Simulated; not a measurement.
# How long does HSE06 take for Ba8Ti8SiO23?

The system is a supercell of composition Ba8Ti8SiO23 with a charge of −2 per cell. A run at the HSE06 level (40 atoms, 1×1×1 shifted k mesh) needed 2.0 min, on 7 threads of an Arm Neoverse V2. Every run below took under five minutes.

Starting cell: 40 atoms, edges of 7.940 Å, angles of 90°, 12.52 Å³ per atom. Relaxation of the atoms, computed with an electronic-structure code. Further output: populations. Settings: plane waves to 420 eV with PAW; a 1×1×1 shifted k mesh; no spin polarisation; symmetry off. PBEsol took 63 s on 7 threads of an Arm Neoverse V2. Result: gap 0.17 eV.

Cell: 40 atoms, edges of 7.940 Å, angles of 90°, 12.52 Å³ per atom. Its atoms' positions may differ from those above. Single point with forces, populations and analysis of states, computed with an electronic-structure code. Settings: plane waves to 420 eV with PAW; a 1×1×1 shifted k mesh; no spin polarisation; symmetry off. HSE06 took 2.0 min on 7 threads of an Arm Neoverse V2. Result: gap 0.66 eV, largest force 0.710 eV/Å.

The forces show that the atoms are well away from equilibrium.

The HSE06 run was launched with `dft run in.yaml --threads 7 --pin off --max-ram 13300MiB --runs-dir r --events-out ev --progress --plain`.

Times are wall-clock times, each measured once on a shared host, where other jobs can slow it. The times of the program are those of a development build of December 2026. Gaps lie between the cell's highest filled and lowest empty level on the k mesh. The 1×1×1 mesh is coarse, and a denser one would cost more. Results belong to these settings; their convergence is not shown here.
